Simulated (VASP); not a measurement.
# What LDA and r²SCAN cost for ZrMn2

The system is a crystal of composition ZrMn2. A relaxation of cell and atoms at the r²SCAN level (6 atoms, 5×5×5 k mesh) took 21 min in VASP, with 1 MPI rank on an AMD EPYC 7R13 (Zen 3).

Starting cell: 6 atoms, space group Fd-3m, edges of 4.850 Å, angles of 60°, 13.45 Å³ per atom. Relaxations of cell and atoms, computed with VASP 6.6.1. Settings: a 5×5×5 k mesh; no spin polarisation. Each run used 1 MPI rank on an AMD EPYC 7R13 (Zen 3).
- LDA (plane waves to 500 eV with PAW (Mn_pv, Zr_sv)): 1.8 min; relaxed volume 13.39 Å³/atom, no gap
- r²SCAN (plane waves to 550 eV with PAW (Mn_pv, Zr_sv)): 21 min; relaxed volume 14.03 Å³/atom, no gap

No cost ratio is given, since the runs differ in settings. The time of r²SCAN includes a first relaxation with PBE, which took 3.6 min. A busy host probably lengthened the runs of LDA and r²SCAN.

Each step of the r²SCAN run was launched with `mpirun -np 1 vasp_std > vasp.out`.

Each time is the wall time of a single run on a shared host, where other jobs can slow it. Results belong to these settings; their convergence is not shown here.
